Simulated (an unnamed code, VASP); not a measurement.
# What PBE and r²SCAN cost for Zr3Ni3Sb4

The system is a crystal of composition Zr3Ni3Sb4. A run at the r²SCAN level (20 atoms, 5×5×5 k mesh) needed 56 min in VASP, with 1 MPI rank on an Intel Xeon.

Starting cell: 20 atoms, space group I-43d, edges of 7.874 Å, angles of 109.5°, 18.79 Å³ per atom. Relaxation of cell and atoms, run with the unnamed code. Settings: plane waves to 420 eV with PAW; a 6×6×6 k mesh; no spin polarisation; PBE. Result: relaxed volume 19.06 Å³/atom, gap 0.48 eV.

Another cell: 20 atoms, space group I-43d, edges of 7.848 Å, angles of 109.5°, 18.60 Å³ per atom. Single point with forces and stress, computed with VASP 6.6.1. Settings: plane waves to 660 eV with PAW (Ni, Sb, Zr_sv); a 5×5×5 k mesh; no spin polarisation. r²SCAN took 56 min with 1 MPI rank on an Intel Xeon. Result: gap 0.54 eV, pressure 1.3 GPa, largest force 0.053 eV/Å.

The time of r²SCAN includes a first step with PBE, which took 18 min.

Each step of the r²SCAN run was launched with `mpirun -np 1 vasp_std > vasp.out`.

Times are wall-clock times, each measured once on a host shared with other jobs, which makes it rough. Gaps are read on the k mesh, which can miss the band edges. Results belong to these settings; their convergence is not shown here.
